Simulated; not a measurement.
# SiH3TeOCl at 2 levels of theory: results, times and hardware

SiH3TeOCl (SMILES Cl[TeH].O=[SiH2]) has 7 atoms, and is taken here as neutral and with spin multiplicity 1. A run at the r²SCAN-D4/def2-SVP level (91 basis functions) finished in 7.8 s, on 1 thread of an Intel Xeon at 2.5 GHz (Skylake/Cascade Lake).

Neighbour distances: Te–Cl 2.37 Å, Si–O 1.51 Å, Te–H 1.64 Å, Si–H 1.45 Å. No bond of normal length joins HTeCl and SiH2O, which come within 2.64 Å. Single points, run with an electronic-structure code. Hardware for each run: 1 thread of an Intel Xeon at 2.5 GHz (Skylake/Cascade Lake).

| Method | Basis | Energy (hartree) | HOMO–LUMO gap (eV) | Wall time | Notes |
| --- | --- | --- | --- | --- | --- |
| r²SCAN-D4 | def2-SVP (91 functions) | −1094.43798 | 1.35 | 7.8 s | no search from other starts; core potential |
| HF | STO-3G (53 functions) | −7362.81902 | – | 3.3 s |  |

No cost ratio is given, since the runs differ in settings. A busy host probably lengthened the runs of r²SCAN-D4/def2-SVP and HF/STO-3G.

The r²SCAN-D4/def2-SVP run was launched with `dft run input.yaml --threads 1 --pin off --max-ram 2610MiB --events-out events.jsonl --progress --plain --runs-dir runs`.

Times are wall-clock times, each measured once on a shared host, where other jobs can slow it. The program was a development build of December 2026, and later builds may differ in speed. Unless noted, its times include a search for a lower state from other starts. Results belong to these settings; their convergence is not shown here.
